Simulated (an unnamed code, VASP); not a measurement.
# WAl2: results and run times by method

The system is a crystal of composition WAl2. A relaxation of cell and atoms at the r²SCAN level (9 atoms, 8×8×5 k mesh) needed 1.9 h in VASP, with 1 MPI rank on an Intel Xeon.

Starting cell: 9 atoms, space group P6_422, edges of 4.702, 4.702 and 6.549 Å, angles of 90°, 90° and 120°, 13.93 Å³ per atom. Relaxation of cell and atoms, computed with VASP 6.6.1. Settings: plane waves to 600 eV with PAW (Al, W_sv); an 8×8×5 k mesh; no spin polarisation. r²SCAN took 1.9 h with 1 MPI rank on an Intel Xeon. Result: relaxed volume 15.19 Å³/atom, no gap.

The time of r²SCAN includes a first step with PBE, which took 3.3 min.

Starting cell: 9 atoms, space group P6_422, edges of 4.742, 4.742 and 6.606 Å, angles of 90°, 90° and 120°, 14.29 Å³ per atom. Relaxation of the atoms, computed with the unnamed code. Settings: plane waves to 420 eV with PAW; a 9×9×6 k mesh; no spin polarisation; PBE. Result: no gap.

Each step of the r²SCAN run was launched with `mpirun -np 1 vasp_std > vasp.out`.

Times are wall-clock times, each measured once on a host shared with other jobs, which makes it rough. Results belong to these settings; their convergence is not shown here.
